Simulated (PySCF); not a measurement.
# C5H4ClF3O: results and run times by method

C5H4ClF3O (SMILES C=COC(=CCl)C(F)(F)F) has 14 atoms, and is taken here as neutral and with spin multiplicity 1. An NMR calculation at the PBE0/pcSseg-1 level (197 basis functions) finished in 36 s in PySCF, on 1 thread of an Intel Xeon Platinum 8488C (Sapphire Rapids). Every run below took under a minute.

Neighbour distances include: C–Cl 1.70 Å, C–F 1.33 to 1.35 Å, C–O 1.36 to 1.37 Å, C–C 1.32 to 1.52 Å. NMR calculations, run with PySCF 2.14.0 (with in-house routines). Settings: density fitting. Each one ran with 1 thread of an Intel Xeon Platinum 8488C (Sapphire Rapids).
- PBE (def2-SVP, 164 functions): 51 s; mean C shielding 67.4 ppm, mean H shielding 26.29 ppm, HOMO–LUMO gap 4.15 eV
- PBE0 (pcSseg-1, 197 functions; also field gradients): 36 s; mean C shielding 53.2 ppm, mean H shielding 26.00 ppm, HOMO–LUMO gap 6.25 eV

No cost ratio is given, since the runs differ in settings.

Times are wall-clock times, each measured once on a host shared with other jobs, which makes it rough. The results hold for the settings shown, and need not be converged.
